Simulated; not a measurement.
# C4H6Cl2O4Ti at 3 levels of theory: results, times and hardware

C4H6Cl2O4Ti has 17 atoms, and is taken here with a charge of +1 and with spin multiplicity 2. A run at the HSE06-D4/def2-TZVP level (403 basis functions) took 49 s, on 4 threads of an Arm Neoverse V1, building on an earlier run. Every run below took under a minute.

Neighbour distances include: Ti–Cl 2.19 to 2.20 Å, Ti–O 1.96 to 2.18 Å, Ti–C 2.43 to 2.44 Å, C–O 1.25 to 1.30 Å. Single points, run with an electronic-structure code. Settings: def2-TZVP (403 functions); unrestricted; no search from other starts. Each run used 4 threads of an Arm Neoverse V1.
- PBE-D4 (started from an earlier run): 21 s; energy −2225.89619 hartree
- HSE06-D4 (started from an earlier run): 49 s; energy −2225.89749 hartree
- PBE0-D4: 57 s; energy −2225.94227 hartree

No ratio to PBE-D4 is drawn for HSE06-D4 or PBE0-D4, because of different settings or a start from an earlier run.

The HSE06-D4 run was launched with `dft run in.yaml --threads 4 --pin off --events-out ev --progress --plain --max-ram 6963MiB`.

Each time is the wall time of a single run on a shared host, where other jobs can slow it. The times of the program are those of a development build of December 2026. Results belong to these settings; their convergence is not shown here.
